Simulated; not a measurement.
# Timings for CF2Ge: HF and r²SCAN

CF2Ge (SMILES F[C]#[Ge][F]) has 4 atoms, and is taken here as neutral and with spin multiplicity 1. A run at the r²SCAN-D4/def2-SVP level (74 basis functions) finished in 1.8 s, on 1 thread of an Arm Neoverse V1. Every run below took under ten seconds.

Neighbour distances: Ge–F 1.78 Å, Ge–C 1.83 Å, C–F 1.31 Å. Single points, run with an electronic-structure code. Each run used 1 thread of an Arm Neoverse V1.
- r²SCAN-D4 (def2-SVP, 74 functions; no search from other starts): 1.8 s; energy −2314.11241 hartree
- HF (STO-3G, 33 functions): 0.34 s; energy −2285.05389 hartree

No ratio is drawn from the two times, since the runs differ in settings.

The r²SCAN-D4/def2-SVP run was launched with `dft run input.yaml --threads 1 --pin off --max-ram 2610MiB --events-out events.jsonl --progress --plain --runs-dir runs`.

Each time is the wall time of a single run on a shared host, where other jobs can slow it. The times of the program are those of a development build of December 2026. Unless noted, its times include a search for a lower state from other starts. Results belong to these settings; their convergence is not shown here.
